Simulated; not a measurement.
The cost of calculations on Si2ClF2

Si2ClF2 has 5 atoms, and is taken here with a charge of +1 and with spin multiplicity 1. A run at the MP2/def2-TZVPP level (188 basis functions) needed 14 s, on 1 thread of an AMD EPYC (Zen 3).

Neighbour distances: Si–Cl 2.39 Å, Si–F 1.59 Å. Single points, run with an electronic-structure code. Each run used 1 thread of an AMD EPYC (Zen 3).

Method   Basis                       Energy (hartree)  Correlation energy (hartree)  HOMO–LUMO gap (eV)  Wall time  Notes
PBE0     def2-TZVPD (212 functions)  −1238.23508       –                             5.42                29 s       also forces
MP2      def2-TZVPP (188 functions)  −1237.08069       −0.86349                      –                   14 s       17 frozen orbitals
CCSD(T)  def2-SVP (82 functions)     −1236.28548       −0.69847                      –                   11 s       17 frozen orbitals

No ratio to PBE0/def2-TZVPD is drawn for MP2/def2-TZVPP or CCSD(T)/def2-SVP, since the runs differ in settings.

Another geometry was used too. Neighbour distances: Si–Cl 2.20 Å, Si–F 1.59 Å. Single point, run with an electronic-structure code. Settings: def2-SVP (82 functions); no search from other starts. r²SCAN-D4 took 5.1 s on 1 thread of an AMD EPYC (Zen 3). Result: energy −1238.01673 hartree, HOMO–LUMO gap 3.77 eV.

The MP2/def2-TZVPP run was launched with:
    dft run input.yaml --threads 1 --pin off --max-ram 2610MiB --events-out events.jsonl --progress --plain --runs-dir runs

Times are wall-clock times, each measured once on a shared host, where other jobs can slow it. The program was a development build of December 2026, and later builds may differ in speed. Unless noted, its times include a search for a lower state from other starts. Results belong to these settings; their convergence is not shown here.
